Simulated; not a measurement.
What r²SCAN and CCSD(T) cost for C6H4Cl2

C6H4Cl2 (SMILES C=C1C=C(Cl)C(Cl)=C1) has 12 atoms, and is taken here as neutral and with spin multiplicity 1. A run at the CCSD(T)/def2-SVP level (140 basis functions) took 27 s, on 4 threads of an Arm Neoverse V1.

Neighbour distances: C–Cl 1.71 Å, C–C 1.35 to 1.48 Å, C–H 1.09 Å. Single points, run with an electronic-structure code. Hardware for each run: 4 threads of an Arm Neoverse V1.

Method   Basis                       Energy (hartree)  Correlation energy (hartree)  Wall time  Notes
MP2      def2-TZVPP (326 functions)  −1149.89826       −1.31749                      11 s       16 frozen orbitals
CCSD(T)  def2-SVP (140 functions)    −1149.15448       −1.14505                      27 s       16 frozen orbitals

No cost ratio is given, since the runs differ in settings.

Another geometry was used too. Neighbour distances: C–Cl 1.70 Å, C–C 1.34 to 1.47 Å, C–H 1.07 to 1.08 Å. Single point, computed with an electronic-structure code. Settings: def2-SVP (140 functions); no search from other starts. r²SCAN-D4 took 2.1 s on 4 threads of an Arm Neoverse V1. Result: energy −1150.74258 hartree.

The CCSD(T)/def2-SVP run was launched with:
    dft run input.yaml --threads 4 --pin off --max-ram 7830MiB --events-out events.jsonl --progress --plain --runs-dir runs

Each time is the wall time of a single run on a host shared with other jobs, which makes it rough. The program was a development build of December 2026, and later builds may differ in speed. Unless noted, its times include a search for a lower state from other starts. The results hold for the settings shown, and need not be converged.
